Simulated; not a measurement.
# C10H24GeO at 8 levels of theory: results, times and hardware

C10H24GeO has 36 atoms, and is taken here as neutral and with spin multiplicity 1. A run at the RPA@PBE/def2-SVP level (306 basis functions) finished in 39 s, on 4 threads of an Arm Neoverse V1, building on an earlier run.

Neighbour distances include: Ge–O 1.80 Å, Ge–C 1.96 to 1.97 Å, C–O 1.43 Å, C–C 1.53 Å. Single points, computed with an electronic-structure code. Settings: no search from other starts. Each one ran with 4 threads of an Arm Neoverse V1.

| Method | Basis | Energy (hartree) | Correlation energy (hartree) | HOMO–LUMO gap (eV) | Wall time | Notes |
| --- | --- | --- | --- | --- | --- | --- |
| PBE-D4 | def2-SVP (306 functions) | −2546.24409 | – | 5.95 | 9.0 s | started from an earlier run |
| r²SCAN-D4 | def2-TZVP (533 functions) | −2547.67573 | – | 6.46 | 30 s | started from an earlier run |
| HF | 6-31G (174 functions) | −2542.40005 | – | 15.27 | 4.4 s |  |
| B3LYP-D4 | 6-31G (174 functions) | −2547.44414 | – | 7.99 | 7.5 s |  |
| PBE0-D4 | def2-SVP (306 functions) | −2546.38843 | – | 8.27 | 18 s | started from an earlier run |
| B2GP-PLYP | def2-SVP (306 functions) | −2545.99588 | – | – | 29 s | 20 frozen orbitals |
| MP2 | def2-SVP (306 functions) | −2544.19246 | −1.87574 | – | 19 s | 20 frozen orbitals; started from an earlier run |
| RPA@PBE | def2-SVP (306 functions) | −2545.27844 | −3.06507 | – | 39 s | 20 frozen orbitals; started from an earlier run |

On like hardware and at like settings, B3LYP-D4/6-31G took about 1.7 times as long as HF/6-31G. No ratio to HF/6-31G is drawn for the other higher levels, since the runs differ in settings.

The RPA@PBE/def2-SVP run was launched with `dft run in.yaml --threads 4 --pin off --events-out ev --progress --plain --max-ram 6963MiB`.

Times are wall-clock times, each measured once on a host shared with other jobs, which makes it rough. The program was a development build of December 2026, and later builds may differ in speed. Results belong to these settings; their convergence is not shown here.
